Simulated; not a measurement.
# The cost of calculations on K3Na3

K3Na3 has 6 atoms, and is taken here with a charge of +1 and with spin multiplicity 2. A run at the CCSD(T)/def2-SVP level (117 basis functions) needed 1.9 min, on 4 threads of an Intel Xeon at 2.5 GHz, building on an earlier run.

Neighbour distances: K–K 4.60 Å, K–Na 3.88 to 4.31 Å, Na–Na 3.47 to 3.48 Å. Single points, run with an electronic-structure code. Settings: unrestricted; no search from other starts; started from an earlier run. Each run used 4 threads of an Intel Xeon at 2.5 GHz.
- PBE (def2-TZVP, 195 functions): 13 s; energy −2285.53571 hartree
- r²SCAN (def2-TZVP, 195 functions): 65 s; energy −2286.32099 hartree
- PBE0 (def2-TZVP, 195 functions): 25 s; energy −2285.71940 hartree
- CCSD(T) (def2-SVP, 117 functions; 18 frozen orbitals): 1.9 min; energy −2282.74719 hartree, correlation energy −0.21438 hartree

No ratio to PBE/def2-TZVP is drawn for r²SCAN/def2-TZVP, PBE0/def2-TZVP or CCSD(T)/def2-SVP, because of different settings or a start from an earlier run. ⟨S²⟩ of the unrestricted determinant reaches 1.64, against 0.75 for a pure spin state. The T1 diagnostic reaches 0.048, so coupled cluster is less dependable here than usual.

The CCSD(T)/def2-SVP run was launched with `dft run in.yaml --threads 4 --pin off --events-out ev --progress --plain --max-ram 3916MiB`.

Each time is the wall time of a single run on a shared host, where other jobs can slow it. The times of the program are those of a development build of December 2026. Results belong to these settings; their convergence is not shown here.
